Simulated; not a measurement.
# C3H11Si2: results and run times by method

C3H11Si2 (SMILES CCC([SiH2+])[SiH3]) has 16 atoms, and is taken here with a charge of +1 and with spin multiplicity 1. A run at the r²SCAN-D4/def2-SVP level (133 basis functions) took 2.5 s, on 2 threads of an Arm Neoverse V2.

Neighbour distances: Si–C 1.86 to 1.99 Å, C–C 1.52 to 1.55 Å, Si–H 1.46 Å, C–H 1.09 to 1.10 Å. Single points, computed with an electronic-structure code. Each run used 2 threads of an Arm Neoverse V2.
- r²SCAN-D4 (def2-SVP, 133 functions; no search from other starts): 2.5 s; energy −699.20467 hartree
- HF (STO-3G, 44 functions): 0.20 s; energy −689.64584 hartree

No cost ratio is given, since the runs differ in settings.

The r²SCAN-D4/def2-SVP run was launched with `dft run input.yaml --threads 2 --pin off --max-ram 4350MiB --events-out events.jsonl --progress --plain --runs-dir runs`.

Each time is the wall time of a single run on a shared host, where other jobs can slow it. The program was a development build of December 2026, and later builds may differ in speed. Unless noted, its times include a search for a lower state from other starts. The results hold for the settings shown, and need not be converged.
